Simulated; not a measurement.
The cost of calculations on C3H8OZn

C3H8OZn (SMILES C[CH](C)[Zn][OH]) has 13 atoms, and is taken here as neutral and with spin multiplicity 3, which need not be its ground state. A run at the r²SCAN0/aug-cc-pVDZ level (223 basis functions) finished in 75 s, on 4 threads of an Arm Neoverse V1. Every run below took under five minutes.

Neighbour distances include: Zn–O 1.78 Å, Zn–C 1.95 Å, C–C 1.53 Å, O–H 0.96 Å. Single points, run with an electronic-structure code. Settings: unrestricted. Each one ran with 4 threads of an Arm Neoverse V1.

Method   Basis                        Energy (hartree)  Wall time
r²SCAN0  aug-cc-pVDZ (223 functions)  −1973.46256       75 s
ωB97X-V  STO-3G (46 functions)        −1950.36192       41 s

No cost ratio is given, since the runs differ in settings.

The r²SCAN0/aug-cc-pVDZ run was launched with:
    dft run in.yaml --threads 4 --pin off --events-out ev --progress --plain --max-ram 11315MiB

Times are wall-clock times, each measured once on a host shared with other jobs, which makes it rough. The times of the program are those of a development build of December 2026. Unless noted, its times include a search for a lower state from other starts. The results hold for the settings shown, and need not be converged.
